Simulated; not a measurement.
# HfH2O at 11 levels of theory: results, times and hardware

HfH2O has 4 atoms, and is taken here with a charge of +1 and with spin multiplicity 2. A run at the CCSDT(Q)/def2-SVP level (56 basis functions) took 5.4 min, on 1 thread of an Arm Neoverse V1. Every run below took under ten minutes.

Neighbour distances: Hf–O 2.29 Å, O–H 0.97 Å. Single points, run with an electronic-structure code. Settings: def2-SVP (56 functions); core potential. Each one ran with 1 thread of an Arm Neoverse V1.

| Method | Energy (hartree) | Correlation energy (hartree) | Wall time | Notes |
| --- | --- | --- | --- | --- |
| PBE | −123.96648 | – | 29 s | unrestricted |
| r²SCAN | −124.01302 | – | 66 s | unrestricted |
| HF | −123.16482 | – | 7.0 s | unrestricted |
| B3LYP | −124.05409 | – | 13 s | unrestricted |
| PBE0 | −123.93861 | – | 12 s | unrestricted |
| ωB97M-V | −123.93145 | – | 85 s | unrestricted |
| B2PLYP | −123.79682 | – | 66 s | 5 frozen orbitals; unrestricted |
| MP2 | −123.38746 | −0.23556 | 10 s | 5 frozen orbitals; restricted open-shell; also forces |
| RPA@PBE | −123.53414 | −0.38872 | 30 s | 5 frozen orbitals; unrestricted |
| CCSD(T) | −123.41492 | −0.25010 | 83 s | 5 frozen orbitals; unrestricted |
| CCSDT(Q) | −123.41644 | −0.25162 | 5.4 min | 5 frozen orbitals; unrestricted |

No ratio to PBE is drawn for the higher levels, because of different settings or searches for a lower state. ⟨S²⟩ of the unrestricted determinant reaches 1.49, against 0.75 for a pure spin state. CCSDT(Q) lies 1.52 millihartree below CCSD(T). The T1 diagnostic reaches 0.063, so coupled cluster is less dependable here than usual.

The CCSDT(Q) run was launched with `dft run in.yaml --threads 1 --pin off --events-out ev --progress --plain --max-ram 2393MiB`.

Each time is the wall time of a single run on a shared host, where other jobs can slow it. The program was a development build of December 2026, and later builds may differ in speed. Unless noted, its times include a search for a lower state from other starts. Results belong to these settings; their convergence is not shown here.
